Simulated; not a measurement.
# What HF and r²SCAN cost for InSi3H4F

InSi3H4F has 9 atoms, and is taken here as neutral and with spin multiplicity 1. A run at the r²SCAN-D4/def2-SVP level (114 basis functions) took 3.6 s, on 2 threads of an Intel Xeon Platinum 8259CL (Cascade Lake). Every run below took under ten seconds.

Neighbour distances: In–Si 2.82 Å, In–F 2.25 Å, Si–Si 2.27 to 2.33 Å, Si–H 1.47 to 1.55 Å. Single points, computed with an electronic-structure code. Each one ran with 2 threads of an Intel Xeon Platinum 8259CL (Cascade Lake).
- r²SCAN-D4 (def2-SVP, 114 functions; no search from other starts; core potential): 3.6 s; energy −1160.38497 hartree, HOMO–LUMO gap 0.07 eV
- HF (STO-3G, 63 functions): 1.5 s; energy −6639.82964 hartree

No ratio is drawn from the two times, since the runs differ in settings.

The r²SCAN-D4/def2-SVP run was launched with `dft run input.yaml --threads 2 --pin off --max-ram 4350MiB --events-out events.jsonl --progress --plain --runs-dir runs`.

Each time is the wall time of a single run on a shared host, where other jobs can slow it. The times of the program are those of a development build of December 2026. Unless noted, its times include a search for a lower state from other starts. The results hold for the settings shown, and need not be converged.
